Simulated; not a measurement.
# C4H7BGeS at 2 levels of theory: results, times and hardware

C4H7BGeS (SMILES SC1=C[C]([GeH3])=CB1) has 14 atoms, and is taken here as neutral and with spin multiplicity 1. A run at the r²SCAN-D4/def2-SVP level (155 basis functions) needed 7.5 s, on 2 threads of an Intel Xeon at 2.5 GHz (Skylake/Cascade Lake). Every run below took under ten seconds.

Neighbour distances include: Ge–C 1.94 Å, C–S 1.75 Å, C–C 1.34 to 1.48 Å, B–C 1.55 to 1.59 Å. Single points, run with an electronic-structure code. Each run used 2 threads of an Intel Xeon at 2.5 GHz (Skylake/Cascade Lake).
- r²SCAN-D4 (def2-SVP, 155 functions; no search from other starts): 7.5 s; energy −2655.94645 hartree, HOMO–LUMO gap 1.25 eV
- HF (STO-3G, 59 functions): 1.5 s; energy −2622.95106 hartree

No cost ratio is given, since the runs differ in settings.

The r²SCAN-D4/def2-SVP run was launched with `dft run input.yaml --threads 2 --pin off --max-ram 5220MiB --events-out events.jsonl --progress --plain --runs-dir runs`.

Times are wall-clock times, each measured once on a host shared with other jobs, which makes it rough. The program was a development build of December 2026, and later builds may differ in speed. Unless noted, its times include a search for a lower state from other starts. Results belong to these settings; their convergence is not shown here.
